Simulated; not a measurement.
# The cost of calculations on CH7AlO

CH7AlO has 10 atoms, and is taken here as neutral and with spin multiplicity 1. A run at the CCSD(T)/def2-TZVPP level (202 basis functions) needed 50 s, on 2 threads of an Arm Neoverse V1.

Neighbour distances include: Al–O 1.69 Å, C–O 1.40 Å, Al–H 1.58 to 1.59 Å, C–H 1.10 Å. No bond of normal length joins CH5AlO and H2, which come within 2.40 Å. Single points, computed with an electronic-structure code. Each run used 2 threads of an Arm Neoverse V1.

| Method | Basis | Energy (hartree) | Correlation energy (hartree) | HOMO–LUMO gap (eV) | Wall time | Notes |
| --- | --- | --- | --- | --- | --- | --- |
| BLYP-D4 | def2-TZVPP (202 functions) | −359.99069 | – | – | 2.1 s |  |
| PBE-D4 | def2-TZVPP (202 functions) | −359.73436 | – | – | 2.1 s |  |
| B97M-V | def2-TZVPP (202 functions) | −359.94262 | – | – | 10 s |  |
| r²SCAN-D4 | def2-TZVPP (202 functions) | −359.92582 | – | – | 3.9 s |  |
| HF | STO-3G (26 functions) | −354.29541 | – | – | 0.10 s |  |
| B3LYP-D4 | def2-TZVPP (202 functions) | −360.06510 | – | – | 2.4 s |  |
| PBE0-D4 | def2-TZVPP (202 functions) | −359.76850 | – | 7.69 | 2.6 s |  |
| ωB97M-V | def2-TZVPP (202 functions) | −359.93719 | – | – | 9.0 s |  |
| B2PLYP | def2-TZVPP (202 functions) | −359.81082 | – | – | 4.7 s | 7 frozen orbitals |
| MP2 | def2-QZVPP (394 functions) | −359.36059 | −0.57048 | – | 18 s | 7 frozen orbitals |
| RPA@PBE | def2-TZVPP (202 functions) | −359.66050 | −0.92438 | – | 4.6 s | 7 frozen orbitals |
| CCSD(T) | def2-TZVPP (202 functions) | −359.36394 | −0.58781 | – | 50 s | 7 frozen orbitals |

On like hardware and at like settings, B2PLYP/def2-TZVPP took about 2.3 times as long as PBE-D4/def2-TZVPP, RPA@PBE/def2-TZVPP about 2.2 times and CCSD(T)/def2-TZVPP about 24 times. No ratio to PBE-D4/def2-TZVPP is drawn for MP2/def2-QZVPP, since the runs differ in settings.

The CCSD(T)/def2-TZVPP run was launched with `dft run in.yaml --threads 2 --pin off --events-out ev --progress --plain --max-ram 4352MiB`.

Times are wall-clock times, each measured once on a host shared with other jobs, which makes it rough. The program was a development build of December 2026, and later builds may differ in speed. Unless noted, its times include a search for a lower state from other starts. The results hold for the settings shown, and need not be converged.
